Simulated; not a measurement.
# The cost of calculations on GaAlGeH3F

GaAlGeH3F (SMILES [F][AlH-]1[GaH][GeH+]1) has 7 atoms, and is taken here as neutral and with spin multiplicity 1. A run at the r²SCAN-D4/def2-SVP level (111 basis functions) needed 1.1 s, on 2 threads of an Intel Xeon 6975P-C (Granite Rapids). Every run below took under ten seconds.

Neighbour distances include: Ga–Ge 2.49 Å, Al–Ge 2.46 Å, Ga–Al 2.87 Å, Al–F 1.74 Å. Single points, computed with an electronic-structure code. Each run used 2 threads of an Intel Xeon 6975P-C (Granite Rapids).
- r²SCAN-D4 (def2-SVP, 111 functions; no search from other starts): 1.1 s; energy −4345.24208 hartree, HOMO–LUMO gap 3.18 eV
- HF (STO-3G, 53 functions): 0.36 s; energy −4291.36878 hartree

No ratio is drawn from the two times, since the runs differ in settings.

The r²SCAN-D4/def2-SVP run was launched with `dft run input.yaml --threads 2 --pin off --max-ram 4350MiB --events-out events.jsonl --progress --plain --runs-dir runs`.

Times are wall-clock times, each measured once on a host shared with other jobs, which makes it rough. The times of the program are those of a development build of December 2026. Unless noted, its times include a search for a lower state from other starts. Results belong to these settings; their convergence is not shown here.
